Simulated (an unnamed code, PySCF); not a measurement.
# C3H6F2O3Si: results and run times by method

C3H6F2O3Si (SMILES FC(F)OC1CO[SiH2]O1) has 15 atoms, and is taken here as neutral and with spin multiplicity 1. A run at the CCSD(T)/def2-SVP level (160 basis functions) finished in 1.7 min in the unnamed code, on 4 threads of an Arm Neoverse V1.

Neighbour distances include: Si–O 1.63 to 1.66 Å, C–F 1.34 to 1.36 Å, C–O 1.35 to 1.42 Å, C–C 1.54 Å. NMR calculations, run with PySCF 2.14.0 (with in-house routines). Settings: density fitting. Hardware for each run: 1 thread of an Arm Neoverse V2.

| Method | Basis | Mean C shielding (ppm) | Mean H shielding (ppm) | HOMO–LUMO gap (eV) | Notes |
| --- | --- | --- | --- | --- | --- |
| BLYP | def2-SVP (160 functions) | 93.7 | 26.55 | 6.32 |  |
| PBE0 | pcSseg-1 (190 functions) | 88.8 | 26.37 | 8.66 | also field gradients |

Another geometry was used too. Neighbour distances include: Si–O 1.67 to 1.70 Å, C–F 1.34 to 1.36 Å, C–O 1.37 to 1.42 Å, C–C 1.54 Å. Single points, run with the unnamed code. Each one ran with 4 threads of an Arm Neoverse V1.

| Method | Basis | Energy (hartree) | Correlation energy (hartree) | Wall time | Notes |
| --- | --- | --- | --- | --- | --- |
| MP2 | def2-TZVPP (374 functions) | −831.62190 | −1.79906 | 16 s | 13 frozen orbitals |
| CCSD(T) | def2-SVP (160 functions) | −830.54360 | −1.49025 | 1.7 min | 13 frozen orbitals |

No ratio is drawn from the two times, since the runs differ in settings.

Neighbour distances include: Si–O 1.63 to 1.66 Å, C–F 1.34 to 1.36 Å, C–O 1.35 to 1.42 Å, C–C 1.54 Å. Single point, run with the unnamed code. Settings: def2-SVP (160 functions); no search from other starts. r²SCAN-D4 took 3.6 s on 4 threads of an Arm Neoverse V1. Result: energy −832.04765 hartree.

The CCSD(T)/def2-SVP run was launched with `dft run input.yaml --threads 4 --pin off --max-ram 7830MiB --events-out events.jsonl --progress --plain --runs-dir runs`.

Times are wall-clock times, each measured once on a host shared with other jobs, which makes it rough. The times of the unnamed code are those of a development build of December 2026. Unless noted, its times include a search for a lower state from other starts. The results hold for the settings shown, and need not be converged.
